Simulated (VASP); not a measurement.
# KHfGe: results and run times by method

The system is a crystal of composition KHfGe. A run at the HSE06 level (6 atoms, 3×3×1 k mesh) finished in 6.8 min in VASP, with 1 MPI rank on an Intel Xeon.

Cell: 6 atoms, space group P4/nmm, edges of 4.006, 4.006 and 8.799 Å, angles of 90°, 23.54 Å³ per atom. Single points with forces and stress, computed with VASP 6.6.1. Settings: no spin polarisation. Each run used 1 MPI rank on an Intel Xeon.

| Method | Basis | k mesh | Gap (eV) | Pressure (GPa) | Largest force (eV/Å) | Wall time |
| --- | --- | --- | --- | --- | --- | --- |
| PBE | PAW (Ge_d, Hf_pv, K_sv), 500 eV | 8×8×4 | none | 4.8 | 3.254 | 2.8 min |
| HSE06 | PAW (Ge_d, Hf_pv, K_sv), 410 eV | 3×3×1 | none | 5.1 | 3.414 | 6.8 min |

No ratio is drawn from the two times, since the runs differ in settings. The forces show that the atoms are well away from equilibrium. The time of HSE06 includes a first step with PBE, which took 13 s.

Each step of the HSE06 run was launched with `mpirun -np 1 vasp_std > vasp.out`.

Each time is the wall time of a single run on a shared host, where other jobs can slow it. The 3×3×1 mesh is coarse, and a denser one would cost more. The results hold for the settings shown, and need not be converged.
